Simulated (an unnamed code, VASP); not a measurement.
# Timings for In3AlAs4: PBE, HSE06 and more

The system is a crystal of composition In3AlAs4. A run at the HSE06 level (8 atoms, 4×4×4 k mesh) needed 2.4 min in the unnamed code, on 4 threads of an AMD EPYC 9R45 (Zen 5).

Cell: 8 atoms, space group I-42m, edges of 7.338 Å, angles of 131.8°, 131.8° and 70.6°, 26.92 Å³ per atom. Single points with forces, stress and bands on a path, computed with the unnamed code. Settings: no spin polarisation. Each run used 4 threads of an AMD EPYC 9R45 (Zen 5).
- PBE (plane waves to 420 eV with PAW; 6×6×6 mesh): 7.9 s; gap 0.20 eV, pressure 2.0 GPa, largest force 0.040 eV/Å
- r²SCAN (plane waves to 500 eV with PAW; 6×6×6 mesh; also fields on a grid): 8.8 s; gap 0.67 eV, pressure 0.0 GPa, largest force 0.002 eV/Å
- HSE06 (plane waves to 420 eV with PAW; 4×4×4 mesh): 2.4 min; gap 0.94 eV, pressure 0.0 GPa, largest force 0.037 eV/Å
- PBE0 (plane waves to 420 eV with PAW; 4×4×4 mesh): 2.3 min; gap 1.50 eV, pressure −0.2 GPa, largest force 0.047 eV/Å

No ratio to PBE is drawn for r²SCAN, HSE06 or PBE0, since the runs differ in settings.

Starting cell: 8 atoms, space group I-42m, edges of 7.427 Å, angles of 131.8°, 131.8° and 70.6°, 27.89 Å³ per atom. Relaxation of cell and atoms, computed with VASP 6.6.1. Settings: plane waves to 550 eV with PAW (Al, As, In_d); a 6×6×6 k mesh; no spin polarisation; r²SCAN. Result: relaxed volume 26.91 Å³/atom, gap 0.67 eV.

r²SCAN includes a first relaxation with PBE.

The HSE06 run was launched with `dft run input.yaml --threads 4 --pin off --max-ram 6451MiB --backend cpu --events-out ev --progress --plain --runs-dir out`.

Each time is the wall time of a single run on a host shared with other jobs, which makes it rough. The times of the unnamed code are those of a development build of December 2026. Gaps are read on the k mesh, which can miss the band edges. Results belong to these settings; their convergence is not shown here.
